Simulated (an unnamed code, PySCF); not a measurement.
What PBE and CCSD(T) cost for C5H6S

C5H6S (SMILES C#CC(=C)SC) has 12 atoms, and is taken here as neutral and with spin multiplicity 1. A run at the CCSD(T)/def2-TZVPP level (281 basis functions) finished in 5.7 min in the unnamed code, on 4 threads of an Arm Neoverse V1.

Neighbour distances: C–S 1.77 to 1.80 Å, C–C 1.20 to 1.42 Å, C–H 1.06 to 1.09 Å. Single points, run with the unnamed code. Hardware for each run: 4 threads of an Arm Neoverse V1.

Method     Basis                       Energy (hartree)  Correlation energy (hartree)  HOMO–LUMO gap (eV)  Dipole (D)  Wall time  Notes
PBE-D4     def2-TZVPP (281 functions)  −591.90429        –                             3.32                1.28        3.4 s      also forces
r²SCAN-D4  def2-TZVPP (281 functions)  −592.17978        –                             3.66                1.35        7.0 s      also forces
B3LYP-D4   def2-TZVPP (281 functions)  −592.36694        –                             4.89                1.26        7.0 s      also forces
PBE0-D4    def2-TZVPP (281 functions)  −591.95165        –                             5.30                –           4.4 s
ωB97X-V    def2-TZVPP (281 functions)  −592.20256        –                             9.66                –           11 s
B2PLYP     def2-TZVPP (281 functions)  −592.02277        –                             –                   –           10 s       10 frozen orbitals
MP2        def2-QZVPP (535 functions)  −591.41145        −1.03803                      –                   –           43 s       10 frozen orbitals
CCSD(T)    def2-TZVPP (281 functions)  −591.41926        −1.06537                      –                   –           5.7 min    10 frozen orbitals

At the same numerical settings on the same kind of machine, r²SCAN-D4/def2-TZVPP took about 2.1 times as long as PBE-D4/def2-TZVPP, and B3LYP-D4/def2-TZVPP about 2.1 times. No ratio to PBE-D4/def2-TZVPP is drawn for the other higher levels, since the runs differ in settings.

Another geometry was used too. Neighbour distances: C–S 1.78 to 1.82 Å, C–C 1.20 to 1.41 Å, C–H 1.05 to 1.09 Å. TDDFT calculations with polarisability, computed with PySCF 2.14.0 (with in-house routines). Settings: def2-SVPD (175 functions); density fitting. Each one ran with 1 thread of an Arm Neoverse V1.

Method  Lowest singlet excitation (eV)  HOMO–LUMO gap (eV)  Notes
OLYP    3.99                            3.35                1 singlet and 2 triplets; continuum solvent, dichloromethane
PBE0    4.54                            5.18                6 singlets and 2 triplets

The CCSD(T)/def2-TZVPP run was launched with:
    dft run in.yaml --threads 4 --pin off --events-out ev --progress --plain --max-ram 10444MiB

Each time is the wall time of a single run on a host shared with other jobs, which makes it rough. The unnamed code was a development build of December 2026, and later builds may differ in speed. Unless noted, its times include a search for a lower state from other starts. The results hold for the settings shown, and need not be converged.
